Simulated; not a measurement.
# What PBE and HSE06 cost for Zn15SnO16

The system is a supercell of composition Zn15SnO16. A run at the HSE06 level (32 atoms, 1×1×1 shifted k mesh) took 13 s, on one NVIDIA H100 GPU and 2 threads of an AMD EPYC 7R13 (Zen 3), building on an earlier run. Every run below took under a minute.

Cell: 32 atoms, edges of 6.560, 6.560 and 10.588 Å, angles of 90°, 90° and 120°, 12.33 Å³ per atom. Single points with forces, computed with an electronic-structure code. Settings: a 1×1×1 shifted k mesh; no spin polarisation. Each one ran with one NVIDIA H100 GPU and 2 threads of an AMD EPYC 7R13 (Zen 3).

| Method | Basis | Gap (eV) | Largest force (eV/Å) | Wall time | Notes |
| --- | --- | --- | --- | --- | --- |
| PBE | PAW (an earlier set), 550 eV | 1.63 | 0.017 | 2.0 s |  |
| r²SCAN | PAW (an earlier set), 500 eV | 1.86 | 0.193 | 4.3 s |  |
| HSE06 | PAW (an earlier set), 420 eV | 2.65 | 0.288 | 13 s | started from an earlier run; also populations and analysis of states |

No ratio to PBE is drawn for r²SCAN or HSE06, since the runs differ in settings. At one k point in this cell, the results of HSE06 may be off. A busy host probably lengthened the run of HSE06.

Each time is the wall time of a single run on a host shared with other jobs, which makes it rough. Other jobs may have used the GPU too. The program was a development build of December 2026, and later builds may differ in speed. Gaps lie between the cell's highest filled and lowest empty level on the k mesh. The 1×1×1 mesh is coarse, and a denser one would cost more. The results hold for the settings shown, and need not be converged.
